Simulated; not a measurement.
# Si4NH9: results and run times by method

Si4NH9 (SMILES [SiH2]=N[SiH2][SiH2][SiH3]) has 14 atoms, and is taken here as neutral and with spin multiplicity 1. A run at the r²SCAN-D4/def2-SVP level (131 basis functions) finished in 3.9 s, on 2 threads of an Arm Neoverse V2. Every run below took under ten seconds.

Neighbour distances: Si–Si 2.31 to 2.32 Å, Si–N 1.61 to 1.72 Å, Si–H 1.46 to 1.48 Å. Single points, run with an electronic-structure code. Hardware for each run: 2 threads of an Arm Neoverse V2.

| Method | Basis | Energy (hartree) | HOMO–LUMO gap (eV) | Wall time | Notes |
| --- | --- | --- | --- | --- | --- |
| r²SCAN-D4 | def2-SVP (131 functions) | −1217.55872 | 3.42 | 3.9 s | no search from other starts |
| HF | STO-3G (50 functions) | −1201.34367 | – | 0.30 s |  |

No ratio is drawn from the two times, since the runs differ in settings.

The r²SCAN-D4/def2-SVP run was launched with `dft run input.yaml --threads 2 --pin off --max-ram 4350MiB --events-out events.jsonl --progress --plain --runs-dir runs`.

Each time is the wall time of a single run on a host shared with other jobs, which makes it rough. The times of the program are those of a development build of December 2026. Unless noted, its times include a search for a lower state from other starts. Results belong to these settings; their convergence is not shown here.
